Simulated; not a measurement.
# CHGeI: results and run times by method

CHGeI (SMILES [Ge]=[CH]I) has 4 atoms, and is taken here as neutral and with spin multiplicity 3, which need not be its ground state. A run at the CCSD(T)/def2-TZVPP level (143 basis functions) took 6.2 min, on 1 thread of an Arm Neoverse V1. Every run below took under ten minutes.

Neighbour distances: C–I 2.17 Å, Ge–C 1.92 Å, C–H 1.08 Å. Single points, computed with an electronic-structure code. Settings: unrestricted. Each one ran with 1 thread of an Arm Neoverse V1.
- r²SCAN-D4 (def2-SVP, 77 functions; no search from other starts; core potential): 4.5 s; energy −2413.10253 hartree
- HF (STO-3G, 51 functions): 4.8 s; energy −8940.31621 hartree

No cost ratio is given, since the runs differ in settings.

Another geometry was used too. Neighbour distances: C–I 2.12 Å, Ge–C 1.95 Å, C–H 1.10 Å. Single point, computed with an electronic-structure code. Settings: def2-TZVPP (143 functions); unrestricted; core potential. CCSD(T) (14 frozen orbitals) took 6.2 min on 1 thread of an Arm Neoverse V1. Result: energy −2411.26719 hartree, correlation energy −0.85586 hartree.

The CCSD(T)/def2-TZVPP run was launched with `dft run input.yaml --threads 1 --pin off --max-ram 2610MiB --events-out events.jsonl --progress --plain --runs-dir runs`.

Each time is the wall time of a single run on a shared host, where other jobs can slow it. The program was a development build of December 2026, and later builds may differ in speed. Unless noted, its times include a search for a lower state from other starts. The results hold for the settings shown, and need not be converged.
